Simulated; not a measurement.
The cost of calculations on Ta4C3

The system is a crystal of composition Ta4C3. A relaxation of cell and atoms at the r²SCAN level (7 atoms, 8×8×8 k mesh) needed 29 s, on 2 threads of a virtual AMD Turin (Zen 5). Every run below took under a minute.

Starting cell: 7 atoms, space group Pm-3m, edges of 4.445 Å, angles of 90°, 12.55 Å³ per atom. Relaxations of cell and atoms, computed with an electronic-structure code. Settings: no spin polarisation.

Method  Basis        k mesh  Relaxed volume (Å³/atom)  Gap (eV)  Wall time  Hardware                                              Notes
PBE     PAW, 420 eV  8×8×8   12.50                     none      28 s       1 thread, Arm Neoverse V2                             also fields on a grid
PBEsol  PAW, 420 eV  4×4×4   12.21                     none      8.8 s      2 threads, Intel Xeon Platinum 8259CL (Cascade Lake)
r²SCAN  PAW, 500 eV  8×8×8   12.38                     none      29 s       2 threads, virtual AMD Turin (Zen 5)                  also fields on a grid

No ratio to PBE is drawn for r²SCAN, since the runs differ in hardware and settings.

The r²SCAN run was launched with:
    dft run input.yaml --threads 2 --pin off --max-ram 5120MiB --backend cpu --events-out ev --progress --plain --runs-dir out

Times are wall-clock times, each measured once on a shared host, where other jobs can slow it. The times of the program are those of a development build of December 2026. Results belong to these settings; their convergence is not shown here.
